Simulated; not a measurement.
# Si8O17: results and run times by method

The system is a supercell of composition Si8O17 with a charge of −1 per cell. A run at the HSE06 level (25 atoms, 1×1×1 shifted k mesh) took 17 s, on 8 threads of an Intel Xeon 6975P-C (Granite Rapids), building on an earlier run. Every run below took under a minute.

Cell: 25 atoms, edges of 8.726, 8.726 and 7.186 Å, angles of 65.7°, 65.7° and 48.6°, 14.65 Å³ per atom. Single points with forces, run with an electronic-structure code. Settings: a 1×1×1 shifted k mesh; spin-polarised; total moment held. Each run used 8 threads of an Intel Xeon 6975P-C (Granite Rapids).

| Method | Basis | Gap (eV) | Largest force (eV/Å) | Net moment (μB) | Wall time | Notes |
| --- | --- | --- | --- | --- | --- | --- |
| PBE | PAW (an earlier set), 550 eV | 1.63 | 0.024 | 1.00 | 3.5 s |  |
| r²SCAN | PAW (an earlier set), 500 eV | 2.50 | 0.481 | 1.00 | 4.6 s |  |
| HSE06 | PAW (an earlier set), 420 eV | 4.04 | 0.712 | 1.00 | 17 s | started from an earlier run; also populations, field gradients and analysis of states |

No ratio to PBE is drawn for r²SCAN or HSE06, since the runs differ in settings.

The HSE06 run was launched with `dft run input.yaml --threads 8 --pin off --max-ram 18841MiB --backend cpu --events-out ev --progress --plain --runs-dir out`.

Times are wall-clock times, each measured once on a shared host, where other jobs can slow it. The times of the program are those of a development build of December 2026. With spin, its times can include a search for a lower state. Gaps lie between the cell's highest filled and lowest empty level on the k mesh. The 1×1×1 mesh is coarse, and a denser one would cost more. Results belong to these settings; their convergence is not shown here.
